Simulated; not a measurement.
What HF and r²SCAN cost for C5H8N2S

C5H8N2S (SMILES CSCc1cc[nH]n1) has 16 atoms, and is taken here as neutral and with spin multiplicity 1. A run at the r²SCAN-D4/def2-SVP level (156 basis functions) took 3.0 s, on 4 threads of an Arm Neoverse V1.

Neighbour distances include: C–S 1.81 to 1.84 Å, N–N 1.33 Å, C–N 1.33 to 1.35 Å, C–C 1.37 to 1.48 Å. Single points, run with an electronic-structure code. Each one ran with 4 threads of an Arm Neoverse V1.

Method     Basis                     Energy (hartree)  Wall time  Notes
r²SCAN-D4  def2-SVP (156 functions)  −702.47294        3.0 s      no search from other starts
HF         STO-3G (52 functions)     −692.31186        0.26 s

No ratio is drawn from the two times, since the runs differ in settings.

The r²SCAN-D4/def2-SVP run was launched with:
    dft run input.yaml --threads 4 --pin off --max-ram 7830MiB --events-out events.jsonl --progress --plain --runs-dir runs

Times are wall-clock times, each measured once on a host shared with other jobs, which makes it rough. The times of the program are those of a development build of December 2026. Unless noted, its times include a search for a lower state from other starts. Results belong to these settings; their convergence is not shown here.
